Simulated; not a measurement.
What HF and r²SCAN cost for CH6BLiOSi

CH6BLiOSi (SMILES [Li][O][SiH2]BC) has 11 atoms, and is taken here as neutral and with spin multiplicity 1. A run at the r²SCAN-D4/def2-SVP level (99 basis functions) needed 1.8 s, on 2 threads of an Intel Xeon at 2.7 GHz. Every run below took under ten seconds.

Neighbour distances include: Si–O 1.61 Å, B–Si 1.96 Å, B–C 1.57 Å, Li–O 1.59 Å. Single points, computed with an electronic-structure code. Each run used 2 threads of an Intel Xeon at 2.7 GHz.

Method     Basis                    Energy (hartree)  Wall time  Notes
r²SCAN-D4  def2-SVP (99 functions)  −438.53263        1.8 s      no search from other starts
HF         STO-3G (35 functions)    −432.09785        0.49 s

No ratio is drawn from the two times, since the runs differ in settings.

The r²SCAN-D4/def2-SVP run was launched with:
    dft run input.yaml --threads 2 --pin off --max-ram 4350MiB --events-out events.jsonl --progress --plain --runs-dir runs

Times are wall-clock times, each measured once on a shared host, where other jobs can slow it. The times of the program are those of a development build of December 2026. Unless noted, its times include a search for a lower state from other starts. The results hold for the settings shown, and need not be converged.
